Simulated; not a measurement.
# The cost of calculations on C5H11Al

C5H11Al has 17 atoms, and is taken here as neutral and with spin multiplicity 1. A run at the r²SCAN-D4/def2-SVP level (143 basis functions) needed 2.0 s, on 4 threads of an Arm Neoverse V1. Every run below took under ten seconds.

Neighbour distances: Al–C 2.01 to 2.45 Å, C–C 1.34 to 1.55 Å, Al–H 1.55 to 1.56 Å, C–H 1.08 to 1.10 Å. Single points, computed with an electronic-structure code. Each run used 4 threads of an Arm Neoverse V1.
- r²SCAN-D4 (def2-SVP, 143 functions; no search from other starts): 2.0 s; energy −439.17500 hartree
- HF (STO-3G, 45 functions): 0.21 s; energy −432.41357 hartree

No cost ratio is given, since the runs differ in settings.

The r²SCAN-D4/def2-SVP run was launched with `dft run input.yaml --threads 4 --pin off --max-ram 7830MiB --events-out events.jsonl --progress --plain --runs-dir runs`.

Times are wall-clock times, each measured once on a host shared with other jobs, which makes it rough. The times of the program are those of a development build of December 2026. Unless noted, its times include a search for a lower state from other starts. The results hold for the settings shown, and need not be converged.
